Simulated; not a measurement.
# Timings for GeTe4: PBE, CCSD(T) and more

GeTe4 has 5 atoms, and is taken here as neutral and with spin multiplicity 1. A run at the CCSD(T)/def2-SVP level (136 basis functions) finished in 57 s, on 4 threads of an Arm Neoverse V1, building on an earlier run. Every run below took under a minute.

Neighbour distances: Te–Te 2.78 Å, Ge–Te 2.85 to 3.04 Å. Single points, computed with an electronic-structure code. Settings: no search from other starts; core potential; started from an earlier run. Hardware for each run: 4 threads of an Arm Neoverse V1.

| Method | Basis | Energy (hartree) | Correlation energy (hartree) | HOMO–LUMO gap (eV) | Dipole (D) | Wall time | Notes |
| --- | --- | --- | --- | --- | --- | --- | --- |
| PBE-D4 | def2-TZVP (248 functions) | −3148.93367 | – | 1.32 | 0.26 | 5.0 s | also forces |
| r²SCAN-D4 | def2-TZVP (248 functions) | −3149.65162 | – | 1.61 | – | 9.5 s |  |
| BHLYP-D4 | def2-TZVP (248 functions) | −3148.99753 | – | 4.38 | – | 14 s |  |
| PBE0-D4 | def2-TZVP (248 functions) | −3149.03604 | – | 2.94 | – | 9.5 s |  |
| ωB97X-V | def2-TZVP (248 functions) | −3148.95105 | – | 6.58 | – | 22 s |  |
| CCSD(T) | def2-SVP (136 functions) | −3143.89486 | −0.73871 | – | – | 57 s | 25 frozen orbitals |

No ratio to PBE-D4/def2-TZVP is drawn for the higher levels, since the runs differ in settings.

The CCSD(T)/def2-SVP run was launched with `dft run in.yaml --threads 4 --pin off --events-out ev --progress --plain --max-ram 4787MiB`.

Each time is the wall time of a single run on a shared host, where other jobs can slow it. The times of the program are those of a development build of December 2026. The results hold for the settings shown, and need not be converged.
